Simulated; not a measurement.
C4H4F2: results and run times by method

C4H4F2 (SMILES C=CC=C(F)F) has 10 atoms, and is taken here as neutral and with spin multiplicity 3, which need not be its ground state. A run at the CCSD(T)/cc-pVDZ level (104 basis functions) finished in 7.1 min, on 1 thread of an Arm Neoverse V1. Every run below took under ten minutes.

Neighbour distances: C–F 1.31 Å, C–C 1.33 to 1.44 Å, C–H 1.08 to 1.09 Å. Single points, computed with an electronic-structure code. Settings: unrestricted. Each one ran with 1 thread of an Arm Neoverse V1.

Method   Basis                    Energy (hartree)  Correlation energy (hartree)  Wall time  Notes
PBE      cc-pVDZ (104 functions)  −353.97223        –                             19 s
revPBE   cc-pVDZ (104 functions)  −354.25562        –                             19 s
HF       cc-pVDZ (104 functions)  −352.54783        –                             7.2 s
B3LYP    6-31G* (98 functions)    −354.33539        –                             22 s
MP2      cc-pVDZ (104 functions)  −353.38631        −0.83847                      8.1 s      6 frozen orbitals
CCSD(T)  cc-pVDZ (104 functions)  −353.47218        −0.92434                      7.1 min    6 frozen orbitals

No ratio to PBE/cc-pVDZ is drawn for B3LYP/6-31G*, MP2/cc-pVDZ or CCSD(T)/cc-pVDZ, because of different settings or searches for a lower state. ⟨S²⟩ of the unrestricted determinant reaches 2.15, against 2.00 for a pure spin state. MP2/cc-pVDZ gives 91 % of the correlation energy of CCSD(T)/cc-pVDZ.

The CCSD(T)/cc-pVDZ run was launched with:
    dft run input.yaml --threads 1 --pin off --max-ram 2610MiB --events-out events.jsonl --progress --plain --runs-dir runs

Each time is the wall time of a single run on a shared host, where other jobs can slow it. The times of the program are those of a development build of December 2026. Unless noted, its times include a search for a lower state from other starts. Results belong to these settings; their convergence is not shown here.
